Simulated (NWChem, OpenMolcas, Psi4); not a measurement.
# CH3BFNO at 12 levels of theory: results, times and hardware

CH3BFNO has 8 atoms, and is taken here with a charge of +1 and with spin multiplicity 2. A run at the CCSD(T)/6-31G* level (76 basis functions) needed 3.1 min in Psi4, on 1 thread of an AMD EPYC 7R43 (Zen 3).

Neighbour distances include: C–F 1.37 Å, C–O 1.46 Å, C–N 1.39 Å, B–O 1.33 Å. Single points, computed with Psi4 1.11. Settings: 6-31G* (76 functions); unrestricted.

| Method | Energy (hartree) | Correlation energy (hartree) | Wall time | Hardware | Notes |
| --- | --- | --- | --- | --- | --- |
| PBE | −293.86883 | – | 24 s | 1 thread, Intel Xeon 6975P-C (Granite Rapids) | also forces |
| M06-L | −294.15344 | – | 44 s | 1 thread, Intel Xeon 6975P-C (Granite Rapids) | also forces |
| r²SCAN | −294.03612 | – | 56 s | 1 thread, Intel Xeon 6975P-C (Granite Rapids) | also forces |
| HF | −292.65569 | – | 6.9 s | 1 thread, Intel Xeon Platinum 8259CL (Cascade Lake) | also forces |
| BHLYP | −294.02415 | – | 33 s | 1 thread, Intel Xeon 6975P-C (Granite Rapids) | also forces |
| HSE06 | −293.88884 | – | 2.2 min | 1 thread, AMD EPYC 7R43 (Zen 3) | also forces |
| PBE0 | −293.86249 | – | 24 s | 1 thread, Intel Xeon 6975P-C (Granite Rapids) | also forces |
| DSD-PBEP86 | −293.59839 | – | 41 s | 1 thread, AMD EPYC 7R43 (Zen 3) | 5 frozen orbitals; density fitting for correlation |
| MP2 | −293.34278 | −0.68709 | 6.6 s | 1 thread, Intel Xeon Platinum 8259CL (Cascade Lake) | 5 frozen orbitals |
| MP3 | −293.35198 | −0.69629 | 14 s | 1 thread, AMD EPYC 7R43 (Zen 3) | 5 frozen orbitals |
| CCSD(T) | −293.39600 | −0.74031 | 3.1 min | 1 thread, AMD EPYC 7R43 (Zen 3) | 5 frozen orbitals |

At the same numerical settings on the same kind of machine, M06-L took about 1.8 times as long as PBE, and PBE0 about as long. No ratio to PBE is drawn for some of the others, since the runs differ in hardware or settings. MP2 gives 93 % of the correlation energy of CCSD(T). The T1 diagnostic reaches 0.093, so coupled cluster is less dependable here than usual.

The geometry is the same as above. Single points, run with OpenMolcas 26.06. Settings: 6-31G* (76 functions). Each run used 1 thread of an Intel Xeon 6975P-C (Granite Rapids).

| Method | Energy (hartree) | Notes |
| --- | --- | --- |
| PBE | −293.86883 | unrestricted |
| r²SCAN | −294.03610 | unrestricted |
| HF | −292.65569 | unrestricted |
| B3LYP | −294.17952 | unrestricted |
| CCSD(T) | −293.39627 | 5 frozen orbitals; restricted open-shell |

The geometry is the same as above. Single points, run with NWChem 7.3.0. Settings: 6-31G* (76 functions); unrestricted. Each run used 1 thread of an Intel Xeon at 2.3 GHz.

| Method | Energy (hartree) | Correlation energy (hartree) | Notes |
| --- | --- | --- | --- |
| PBE | −293.86883 | – |  |
| HF | −292.65569 | – |  |
| PBE0 | −293.86249 | – |  |
| MP2 | −293.34278 | −0.68709 | 5 frozen orbitals |

The CCSD(T) (Psi4) run was launched with `psi4 input.inp input.out -n 1`.

Each time is the wall time of a single run on a host shared with other jobs, which makes it rough. The results hold for the settings shown, and need not be converged.
